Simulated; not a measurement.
# Timings for LaTiTaO6: PBE and r²SCAN

The system is a crystal of composition LaTiTaO6. A run at the r²SCAN level (18 atoms, 4×4×5 k mesh) took 2.7 min, on 1 thread of an Intel Xeon Platinum 8259CL (Cascade Lake). Every run below took under five minutes.

Cell: 18 atoms, space group C2, edges of 7.202, 7.202 and 5.308 Å, angles of 109.3°, 109.3° and 76.5°, 13.49 Å³ per atom. Single points with forces, stress, populations and field gradients, run with an electronic-structure code. Settings: a 4×4×5 k mesh; no spin polarisation. Hardware for each run: 1 thread of an Intel Xeon Platinum 8259CL (Cascade Lake).
- PBE (plane waves to 420 eV with PAW): 84 s; gap 3.45 eV, pressure −0.7 GPa, largest force 0.157 eV/Å
- r²SCAN (plane waves to 500 eV with PAW): 2.7 min; gap 3.86 eV, pressure −4.5 GPa, largest force 0.476 eV/Å

No cost ratio is given, since the runs differ in settings.

The r²SCAN run was launched with `dft run input.yaml --threads 1 --pin off --max-ram 2560MiB --backend cpu --events-out ev --progress --plain --runs-dir out`.

Each time is the wall time of a single run on a host shared with other jobs, which makes it rough. The program was a development build of December 2026, and later builds may differ in speed. Gaps are read on the k mesh, which can miss the band edges. Results belong to these settings; their convergence is not shown here.
